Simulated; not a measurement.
# The cost of calculations on LaPt3P

The system is a crystal of composition LaPt3P. A relaxation of cell and atoms at the r²SCAN level (10 atoms, 6×6×6 k mesh) took 3.0 min, on 4 threads of an Arm Neoverse V1.

Starting cell: 10 atoms, space group P4/nmm, edges of 5.817, 5.817 and 5.539 Å, angles of 90°, 18.75 Å³ per atom. Relaxations of cell and atoms, run with an electronic-structure code. Settings: a 6×6×6 k mesh; no spin polarisation. Each one ran with 4 threads of an Arm Neoverse V1.
- LDA (plane waves to 420 eV with PAW): 1.9 min; relaxed volume 17.65 Å³/atom, no gap
- PBEsol (plane waves to 420 eV with PAW): 1.9 min; relaxed volume 18.00 Å³/atom, no gap
- r²SCAN (plane waves to 500 eV with PAW): 3.0 min; relaxed volume 18.46 Å³/atom, no gap

No ratio to LDA is drawn for r²SCAN, since the runs differ in settings.

The r²SCAN run was launched with `dft run input.yaml --threads 4 --pin off --max-ram 10240MiB --backend cpu --events-out ev --progress --plain --runs-dir out`.

Each time is the wall time of a single run on a shared host, where other jobs can slow it. The program was a development build of December 2026, and later builds may differ in speed. The results hold for the settings shown, and need not be converged.
